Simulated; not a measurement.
# Timings for C4H5Cl: BLYP, CCSD(T) and more

C4H5Cl (SMILES C=C=C(C)Cl) has 10 atoms, and is taken here as neutral and with spin multiplicity 1. A run at the CCSD(T)/def2-TZVPP level (236 basis functions) finished in 2.6 min, on 4 threads of an Arm Neoverse N1. Every run below took under five minutes.

Neighbour distances: C–Cl 1.75 Å, C–C 1.30 to 1.49 Å, C–H 1.09 Å. Single points, computed with an electronic-structure code. Hardware for each run: 4 threads of an Arm Neoverse N1.

| Method | Basis | Energy (hartree) | Correlation energy (hartree) | HOMO–LUMO gap (eV) | Dipole (D) | Wall time | Notes |
| --- | --- | --- | --- | --- | --- | --- | --- |
| BLYP-D4 | def2-TZVPP (236 functions) | −615.58992 | – | 4.35 | – | 2.7 s |  |
| revPBE-D4 | def2-TZVPP (236 functions) | −615.54404 | – | 4.37 | – | 2.9 s |  |
| B97M-V | def2-TZVPP (236 functions) | −615.53177 | – | 4.91 | – | 13 s |  |
| r²SCAN-D4 | def2-TZVPP (236 functions) | −615.51939 | – | 4.74 | 1.73 | 6.5 s | also forces |
| HSE06-D4 | def2-TZVPP (236 functions) | −615.28873 | – | 5.75 | – | 4.2 s |  |
| PBE0-D4 | def2-TZVPP (236 functions) | −615.30599 | – | 6.53 | – | 3.8 s |  |
| r²SCAN0-D4 | def2-TZVPP (236 functions) | −615.49733 | – | 6.77 | – | 7.0 s |  |
| PBE-QIDH | def2-TZVPP (236 functions) | −615.18658 | – | – | – | 7.5 s | 9 frozen orbitals |
| MP2 | def2-QZVPP (448 functions) | −614.80015 | −0.89314 | – | – | 35 s | 9 frozen orbitals |
| RPA@PBE | def2-TZVPP (236 functions) | −615.20263 | −1.36548 | – | – | 7.0 s | 9 frozen orbitals |
| CCSD(T) | def2-TZVPP (236 functions) | −614.80620 | −0.91864 | – | – | 2.6 min | 9 frozen orbitals |

On like hardware and at like settings, PBE-QIDH/def2-TZVPP took about 2.8 times as long as BLYP-D4/def2-TZVPP, RPA@PBE/def2-TZVPP about 2.6 times and CCSD(T)/def2-TZVPP about 58 times. No ratio to BLYP-D4/def2-TZVPP is drawn for r²SCAN-D4/def2-TZVPP or MP2/def2-QZVPP, since the runs differ in settings.

Each time is the wall time of a single run on a host shared with other jobs, which makes it rough. The program was a development build of December 2026, and later builds may differ in speed. Unless noted, its times include a search for a lower state from other starts. Results belong to these settings; their convergence is not shown here.
